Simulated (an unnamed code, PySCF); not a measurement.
# Timings for C4H5BCl2: PBE, CCSD(T) and more

C4H5BCl2 (SMILES C=CC=CB(Cl)Cl) has 12 atoms, and is taken here as neutral and with spin multiplicity 1. A run at the CCSD(T)/def2-SVP level (131 basis functions) finished in the unnamed code, on 4 threads of an Arm Neoverse V2.

Neighbour distances: B–Cl 1.76 Å, C–C 1.34 to 1.45 Å, B–C 1.54 Å, C–H 1.09 to 1.10 Å. NMR calculations, computed with PySCF 2.14.0 (with in-house routines). Settings: pcSseg-1 (158 functions); density fitting. Each one ran with 1 thread of an Intel Xeon 6975P-C (Granite Rapids).

| Method | Mean C shielding (ppm) | Mean H shielding (ppm) | HOMO–LUMO gap (eV) | Wall time |
| --- | --- | --- | --- | --- |
| BP86 | 35.6 | 24.65 | 3.15 | 15 s |
| PBE | 35.7 | 24.57 | 3.14 | 15 s |
| B97-2 | 41.7 | 24.79 | 4.64 | 11 s |
| PBE0 | 38.7 | 24.60 | 4.89 | 10 s |
| WP04 | 29.1 | 25.27 | 4.01 | 11 s |

With matching settings and hardware, PBE0 took about 0.68 times as long as PBE. A ratio under one can come from fewer iterations or a quieter host.

Another geometry was used too. Neighbour distances: B–Cl 1.77 Å, C–C 1.36 to 1.45 Å, B–C 1.54 Å, C–H 1.10 to 1.11 Å. Single points, run with the unnamed code. Each run used 4 threads of an Arm Neoverse V2.

| Method | Basis | Energy (hartree) | Correlation energy (hartree) | Notes |
| --- | --- | --- | --- | --- |
| MP2 | def2-TZVPP (309 functions) | −1099.32541 | −1.10914 | 15 frozen orbitals |
| CCSD(T) | def2-SVP (131 functions) | −1098.68040 | −0.96963 | 15 frozen orbitals |

Another geometry was used too. Neighbour distances: B–Cl 1.73 Å, C–C 1.33 to 1.44 Å, B–C 1.54 Å, C–H 1.08 Å. Single point, run with the unnamed code. Settings: def2-SVP (131 functions); no search from other starts; r²SCAN-D4 on 4 threads of an Arm Neoverse V2. Result: energy −1100.15652 hartree.

The CCSD(T)/def2-SVP run was launched with `dft run input.yaml --threads 4 --pin off --max-ram 7830MiB --events-out events.jsonl --progress --plain --runs-dir runs`.

Each time is the wall time of a single run on a shared host, where other jobs can slow it. The unnamed code was a development build of December 2026. The results hold for the settings shown, and need not be converged.
